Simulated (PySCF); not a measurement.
# Timings for C6H12: PBE, B2PLYP and more

C6H12 (SMILES CC=CCCC) has 18 atoms, and is taken here as neutral and with spin multiplicity 3, which need not be its ground state. A run at the B2PLYP/6-31G* level (108 basis functions) needed 92 s in PySCF, on 1 thread of an Arm Neoverse V2. Every run below took under five minutes.

Neighbour distances: C–C 1.32 to 1.53 Å, C–H 1.08 to 1.09 Å. Single points, computed with PySCF 2.14.0. Settings: unrestricted. Each run used 1 thread of an Arm Neoverse V2.

| Method | Basis | Energy (hartree) | Dipole (D) | Wall time | Notes |
| --- | --- | --- | --- | --- | --- |
| PBE | 6-31G* (108 functions) | −235.32705 | 0.12 | 99 s |  |
| revPBE | 6-31G* (108 functions) | −235.59555 | 0.11 | 97 s |  |
| M06-L | 6-31G* (108 functions) | −235.63565 | 0.09 | 3.6 min |  |
| r²SCAN | 6-31G* (108 functions) | −235.52189 | 0.10 | 3.4 min |  |
| HF | 3-21G (78 functions) | −232.74747 | 0.05 | 1.4 s |  |
| B3LYP | 6-31G* (108 functions) | −235.68028 | 0.10 | 84 s |  |
| PBE0 | 6-31G* (108 functions) | −235.38436 | 0.09 | 89 s |  |
| ωB97X | 6-31G* (108 functions) | −235.61371 | 0.07 | 2.1 min |  |
| B2PLYP | 6-31G* (108 functions) | −235.35779 | – | 92 s | 6 frozen orbitals |

With matching settings and hardware, r²SCAN/6-31G* took about 2.1 times as long as PBE/6-31G*, PBE0/6-31G* about 0.90 times and B2PLYP/6-31G* about as long. A ratio under one can come from fewer iterations or a quieter host.

The B2PLYP/6-31G* run was launched with `OMP_NUM_THREADS=1 python input.py`.

Each time is the wall time of a single run on a shared host, where other jobs can slow it. Results belong to these settings; their convergence is not shown here.
